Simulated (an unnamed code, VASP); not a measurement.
# CdSiSb2: results and run times by method

The system is a crystal of composition CdSiSb2. A relaxation of cell and atoms at the r²SCAN+rVV10 level (8 atoms, 6×6×6 k mesh) needed 2.2 h in VASP, with 1 MPI rank on an Intel Xeon (Emerald Rapids).

Starting cell: 8 atoms, space group I4_1/amd, edges of 7.056 Å, angles of 131.9°, 131.9° and 70.3°, 23.81 Å³ per atom. Relaxation of cell and atoms, run with VASP 6.6.1. Settings: plane waves to 550 eV with PAW (Cd, Sb, Si); a 6×6×6 k mesh; no spin polarisation. r²SCAN+rVV10 took 2.2 h with 1 MPI rank on an Intel Xeon (Emerald Rapids). Result: relaxed volume 24.35 Å³/atom, no gap.

The time of r²SCAN+rVV10 includes a first relaxation with PBE, which took 15 min.

Starting cell: 8 atoms, space group I4_1/amd, edges of 7.662 Å, angles of 135.2°, 135.2° and 65.3°, 27.54 Å³ per atom. Relaxation of cell and atoms, run with the unnamed code. Settings: plane waves to 420 eV with PAW; a 6×6×6 k mesh; no spin polarisation; PBEsol. Result: relaxed volume 23.81 Å³/atom, no gap.

Each step of the r²SCAN+rVV10 run was launched with `mpirun -np 1 vasp_std > vasp.out`.

Each time is the wall time of a single run on a shared host, where other jobs can slow it. The results hold for the settings shown, and need not be converged.
